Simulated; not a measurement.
# What HF and r²SCAN cost for GeSiH3Br

GeSiH3Br (SMILES [GeH2]=[SiH]Br) has 6 atoms, and is taken here as neutral and with spin multiplicity 1. A run at the r²SCAN-D4/def2-SVP level (97 basis functions) finished in 1.4 s, on 2 threads of an Intel Xeon Platinum 8259CL (Cascade Lake). Every run below took under ten seconds.

Neighbour distances: Si–Br 2.24 Å, Ge–Si 2.35 Å, Ge–H 1.60 to 1.64 Å, Si–H 1.48 Å. Single points, computed with an electronic-structure code. Hardware for each run: 2 threads of an Intel Xeon Platinum 8259CL (Cascade Lake).

| Method | Basis | Energy (hartree) | HOMO–LUMO gap (eV) | Wall time | Notes |
| --- | --- | --- | --- | --- | --- |
| r²SCAN-D4 | def2-SVP (97 functions) | −4941.72463 | 2.42 | 1.4 s | no search from other starts |
| HF | STO-3G (48 functions) | −4883.69014 | – | 0.38 s |  |

No cost ratio is given, since the runs differ in settings.

The r²SCAN-D4/def2-SVP run was launched with `dft run input.yaml --threads 2 --pin off --max-ram 4350MiB --events-out events.jsonl --progress --plain --runs-dir runs`.

Times are wall-clock times, each measured once on a shared host, where other jobs can slow it. The program was a development build of December 2026, and later builds may differ in speed. Unless noted, its times include a search for a lower state from other starts. The results hold for the settings shown, and need not be converged.
